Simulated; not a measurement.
C2H3BO2 at 3 levels of theory: results, times and hardware

C2H3BO2 (SMILES O=C1BC1O) has 8 atoms, and is taken here as neutral and with spin multiplicity 1. A geometry optimisation at the PBE0-D4/def2-SVP level (85 basis functions) took 64 s, on 1 thread of an Arm Neoverse V1. Every run below took under five minutes.

Neighbour distances at the start include: C–O 1.28 to 1.47 Å, C–C 1.44 Å, B–C 1.44 to 1.67 Å, O–H 0.96 Å. Geometry optimisations, run with an electronic-structure code. Settings: def2-SVP (85 functions).

Method        Energy (hartree)  Dipole (D)  Wall time  Hardware
PBE-D4        −252.73939        4.13        30 s       2 threads, Intel Xeon Platinum 8488C (Sapphire Rapids)
CAM-B3LYP-D4  −252.96900        2.87        35 s       2 threads, Intel Xeon Platinum 8488C (Sapphire Rapids)
PBE0-D4       −252.79814        2.91        64 s       1 thread, Arm Neoverse V1

No ratio to PBE-D4 is drawn for CAM-B3LYP-D4 or PBE0-D4, since the runs differ in hardware or settings.

The PBE0-D4 run was launched with:
    dft run input.yaml --threads 1 --pin off --max-ram 2048MiB --backend cpu --events-out ev --progress --plain --runs-dir out

Times are wall-clock times, each measured once on a host shared with other jobs, which makes it rough. The times of the program are those of a development build of December 2026. Unless noted, its times include a search for a lower state from other starts. Results belong to these settings; their convergence is not shown here.
